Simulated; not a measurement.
# How long does r²SCAN take for CH5AgSi?

CH5AgSi has 8 atoms, and is taken here as neutral and with spin multiplicity 1. A run at the r²SCAN-D4/def2-SVP level (88 basis functions) took 3.6 s, on 1 thread of an Arm Neoverse V1. Every run below took under ten seconds.

Neighbour distances include: Ag–Si 2.65 Å, Ag–C 2.04 Å, Si–C 1.91 Å, Ag–H 1.57 Å. Single points, computed with an electronic-structure code. Each run used 1 thread of an Arm Neoverse V1.
- r²SCAN-D4 (def2-SVP, 88 functions; no search from other starts; core potential): 3.6 s; energy −477.24173 hartree
- HF (STO-3G, 46 functions): 0.78 s; energy −5472.34363 hartree

No cost ratio is given, since the runs differ in settings.

The r²SCAN-D4/def2-SVP run was launched with `dft run input.yaml --threads 1 --pin off --max-ram 2610MiB --events-out events.jsonl --progress --plain --runs-dir runs`.

Times are wall-clock times, each measured once on a shared host, where other jobs can slow it. The times of the program are those of a development build of December 2026. Unless noted, its times include a search for a lower state from other starts. Results belong to these settings; their convergence is not shown here.
